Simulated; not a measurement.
# The cost of calculations on CH7BO2

CH7BO2 has 11 atoms, and is taken here as neutral and with spin multiplicity 1. A geometry optimisation at the PBE0/6-31G* level (74 basis functions) took 51 s, on 1 thread of an Intel Xeon 6975P-C (Granite Rapids). Every run below took under five minutes.

Neighbour distances at the start include: B–O 1.36 Å, B–C 1.57 Å, O–H 0.96 to 0.98 Å, C–H 1.09 to 1.10 Å. No bond of normal length joins CH5BO and H2O, which come within 1.87 Å. Geometry optimisation, run with an electronic-structure code. Settings: 6-31G* (74 functions). PBE0 took 51 s on 1 thread of an Intel Xeon 6975P-C (Granite Rapids). Result: energy −217.39553 hartree, dipole 1.28 D.

Neighbour distances at the start include: B–O 1.37 Å, B–C 1.58 Å, O–H 0.98 to 0.99 Å, C–H 1.10 to 1.11 Å. No bond of normal length joins CH5BO and H2O, which come within 1.86 Å. Geometry optimisation, run with an electronic-structure code. Settings: 6-31G* (74 functions). PBE-D4 took 1.7 min on 1 thread of an Arm Neoverse N1. Result: energy −217.37976 hartree, dipole 1.37 D.

The PBE0 run was launched with `dft run input.yaml --threads 1 --pin off --max-ram 2048MiB --backend cpu --events-out ev --progress --plain --runs-dir out`.

Each time is the wall time of a single run on a shared host, where other jobs can slow it. The program was a development build of December 2026, and later builds may differ in speed. Unless noted, its times include a search for a lower state from other starts. Results belong to these settings; their convergence is not shown here.
